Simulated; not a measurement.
# The cost of calculations on SnS2

SnS2 has 3 atoms, and is taken here with a charge of +1 and with spin multiplicity 2. A run at the CCSD(T)/def2-TZVPP level (134 basis functions) needed 11 s, on 4 threads of an Arm Neoverse V2, building on an earlier run. Every run below took under a minute.

Neighbour distances: Sn–S 2.40 Å, S–S 2.17 Å. Single points, run with an electronic-structure code. Settings: unrestricted; core potential. Hardware for each run: 4 threads of an Arm Neoverse V2.
- PBE-D4 (def2-TZVP, 124 functions; no search from other starts; started from an earlier run): 1.2 s; energy −1010.15093 hartree
- r²SCAN-D4 (def2-TZVP, 124 functions; no search from other starts; started from an earlier run): 3.1 s; energy −1010.50332 hartree
- PBE0-D4 (def2-TZVP, 124 functions): 4.2 s; energy −1010.20833 hartree
- CCSD(T) (def2-TZVPP, 134 functions; 14 frozen orbitals; no search from other starts; started from an earlier run): 11 s; energy −1008.88186 hartree, correlation energy −0.66218 hartree

No ratio to PBE-D4/def2-TZVP is drawn for r²SCAN-D4/def2-TZVP, PBE0-D4/def2-TZVP or CCSD(T)/def2-TZVPP, because of different settings or a start from an earlier run.

The CCSD(T)/def2-TZVPP run was launched with `dft run in.yaml --threads 4 --pin off --events-out ev --progress --plain --max-ram 3916MiB`.

Times are wall-clock times, each measured once on a shared host, where other jobs can slow it. The program was a development build of December 2026, and later builds may differ in speed. Unless noted, its times include a search for a lower state from other starts. Results belong to these settings; their convergence is not shown here.
